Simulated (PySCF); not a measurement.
# The cost of calculations on PrCl4

PrCl4 has 5 atoms, and is taken here with a charge of −1 and with spin multiplicity 1. A run at the B3LYP level (105 basis functions) took 5.8 s in PySCF, on 2 threads of an Arm Neoverse V1, building on an earlier run. Every run below took under ten seconds.

Neighbour distances: Pr–Cl 2.63 Å. Single points with forces, run with PySCF 2.14.0. Settings: Pr lcecp-1-SVP with ECP48, Cl def2-SVP (105 functions); density fitting; 2 f electrons in the core, outside the multiplicity; started from an earlier run. Each run used 2 threads of an Arm Neoverse V1.
- revPBE: 5.4 s; energy −1873.24782 hartree, HOMO–LUMO gap 5.74 eV
- B3LYP: 5.8 s; energy −1873.62677 hartree, HOMO–LUMO gap 7.06 eV

No cost ratio is given, because of a start from an earlier run.

The B3LYP run was launched with `OMP_NUM_THREADS=2 python run.py`.

Times are wall-clock times, each measured once on a shared host, where other jobs can slow it. Results belong to these settings; their convergence is not shown here.
